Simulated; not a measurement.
# CrSn2 at 2 levels of theory: results, times and hardware

The system is a crystal of composition CrSn2. A run at the r²SCAN level (12 atoms, 5×5×5 k mesh) finished in 30 s, on 4 threads of an Intel Xeon Platinum 8488C (Sapphire Rapids). Every run below took under a minute.

Cell: 12 atoms, space group Fddd, edges of 10.369, 9.625 and 5.438 Å, angles of 81.9°, 66.8° and 31.3°, 19.68 Å³ per atom. Single points with forces and stress, run with an electronic-structure code.

| Method | Basis | k mesh | Gap (eV) | Pressure (GPa) | Largest force (eV/Å) | Net moment (μB) | Wall time | Hardware | Notes |
| --- | --- | --- | --- | --- | --- | --- | --- | --- | --- |
| PBE | PAW, 420 eV | 4×4×4 | none | 0.9 | 0.377 | 5.35 | 29 s | 4 threads, Intel Xeon 6975P-C (Granite Rapids) | spin-polarised; also populations |
| r²SCAN | PAW (an earlier set), 500 eV | 5×5×5 | none | −3.7 | 0.430 | – | 30 s | 4 threads, Intel Xeon Platinum 8488C (Sapphire Rapids) | no spin polarisation; also fields on a grid |

No cost ratio is given, since the runs differ in hardware and settings.

The r²SCAN run was launched with `dft run input.yaml --threads 4 --pin off --max-ram 10240MiB --backend cpu --events-out ev --progress --plain --runs-dir out`.

Each time is the wall time of a single run on a shared host, where other jobs can slow it. The times of the program are those of a development build of December 2026. The results hold for the settings shown, and need not be converged.
